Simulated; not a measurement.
# Timings for CMgOP: HF and r²SCAN

CMgOP (SMILES [O]1[C+]2[P][Mg-]12) has 4 atoms, and is taken here as neutral and with spin multiplicity 2. A run at the r²SCAN-D4/def2-SVP level (64 basis functions) finished in 8.2 s, on 1 thread of an AMD EPYC (Zen 3).

Neighbour distances include: Mg–P 2.67 Å, C–P 1.60 Å, Mg–O 2.37 Å, Mg–C 2.27 Å. Single points, computed with an electronic-structure code. Settings: unrestricted. Each one ran with 1 thread of an AMD EPYC (Zen 3).

| Method | Basis | Energy (hartree) | Wall time | Notes |
| --- | --- | --- | --- | --- |
| r²SCAN-D4 | def2-SVP (64 functions) | −654.37477 | 8.2 s | no search from other starts |
| HF | STO-3G (28 functions) | −645.15451 | 4.8 s |  |

No ratio is drawn from the two times, since the runs differ in settings. ⟨S²⟩ of the unrestricted determinant reaches 1.09, against 0.75 for a pure spin state. A busy host probably lengthened the run of HF/STO-3G.

The r²SCAN-D4/def2-SVP run was launched with `dft run input.yaml --threads 1 --pin off --max-ram 2610MiB --events-out events.jsonl --progress --plain --runs-dir runs`.

Times are wall-clock times, each measured once on a host shared with other jobs, which makes it rough. The program was a development build of December 2026, and later builds may differ in speed. Unless noted, its times include a search for a lower state from other starts. The results hold for the settings shown, and need not be converged.
